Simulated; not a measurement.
# How long does CCSD(T) take for CH3LiOSi?

CH3LiOSi has 7 atoms, and is taken here as neutral and with spin multiplicity 1. A run at the CCSD(T)/def2-TZVPP level (165 basis functions) needed 21 s, on 2 threads of an Arm Neoverse V2. Every run below took under a minute.

Neighbour distances include: Si–O 1.79 Å, Si–C 1.77 Å, Li–Si 2.47 Å, Li–O 1.81 Å. Single points, run with an electronic-structure code. Settings: def2-TZVPP (165 functions). Each one ran with 2 threads of an Arm Neoverse V2.

| Method | Energy (hartree) | Correlation energy (hartree) | HOMO–LUMO gap (eV) | Wall time | Notes |
| --- | --- | --- | --- | --- | --- |
| PBE-D4 | −411.93582 | – | – | 1.6 s |  |
| r²SCAN-D4 | −412.14258 | – | – | 3.3 s |  |
| B3LYP-D4 | −412.27579 | – | – | 1.9 s |  |
| PBE0-D4 | −411.96712 | – | 4.58 | 1.8 s |  |
| ωB97M-V | −412.17025 | – | – | 7.0 s |  |
| CCSD(T) | −411.55798 | −0.62013 | – | 21 s | 7 frozen orbitals |

On like hardware and at like settings, r²SCAN-D4 took about 2.1 times as long as PBE-D4, ωB97M-V about 4.4 times and CCSD(T) about 13 times.

The CCSD(T) run was launched with `dft run in.yaml --threads 2 --pin off --events-out ev --progress --plain --max-ram 4352MiB`.

Each time is the wall time of a single run on a shared host, where other jobs can slow it. The times of the program are those of a development build of December 2026. Unless noted, its times include a search for a lower state from other starts. The results hold for the settings shown, and need not be converged.
